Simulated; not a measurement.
# LiLaTe2 at 5 levels of theory: results, times and hardware

The system is a crystal of composition LiLaTe2. A run at the HSE06 level (4 atoms, 4×4×4 k mesh) needed 3.4 min, on 2 threads of an Arm Neoverse V2. Every run below took under five minutes.

Cell: 4 atoms, space group R-3m, edges of 7.582 Å, angles of 35.1°, 32.11 Å³ per atom. Single points with forces and stress, computed with an electronic-structure code. Settings: no spin polarisation.

| Method | Basis | k mesh | Gap (eV) | Pressure (GPa) | Largest force (eV/Å) | Wall time | Hardware | Notes |
| --- | --- | --- | --- | --- | --- | --- | --- | --- |
| PBE | PAW, 420 eV | 6×6×6 | 1.20 | −0.1 | 0.039 | 6.2 s | 2 threads, Arm Neoverse V2 | also bands on a path |
| r²SCAN | PAW, 500 eV | 4×4×4 | 1.50 | 0.0 | 0.010 | 4.2 s | 4 threads, Arm Neoverse V1 |  |
| HSE06 | PAW, 420 eV | 4×4×4 | 1.68 | −0.5 | 0.000 | 3.4 min | 2 threads, Arm Neoverse V2 | also bands on a path |
| PBE0 | PAW, 420 eV | 4×4×4 | 2.32 | −0.5 | 0.003 | 3.4 min | 2 threads, Arm Neoverse V2 | also bands on a path |

No ratio to PBE is drawn for r²SCAN, HSE06 or PBE0, since the runs differ in hardware or settings.

Starting cell: 4 atoms, space group R-3m, edges of 7.543 Å, angles of 35.2°, 31.86 Å³ per atom. Relaxations of cell and atoms, run with an electronic-structure code. Settings: a 6×6×6 k mesh; no spin polarisation. Hardware for each run: 2 threads of an Arm Neoverse V2.

| Method | Basis | Relaxed volume (Å³/atom) | Gap (eV) | Wall time |
| --- | --- | --- | --- | --- |
| PBEsol | PAW, 420 eV | 30.30 | 0.93 | 18 s |
| r²SCAN | PAW, 500 eV | 32.11 | 1.51 | 32 s |

No ratio is drawn from the two times, since the runs differ in settings.

The HSE06 run was launched with `dft run input.yaml --threads 2 --pin off --max-ram 2211MiB --backend cpu --events-out ev --progress --plain --runs-dir out`.

Each time is the wall time of a single run on a host shared with other jobs, which makes it rough. The program was a development build of December 2026, and later builds may differ in speed. Gaps are read on the k mesh, which can miss the band edges. The results hold for the settings shown, and need not be converged.
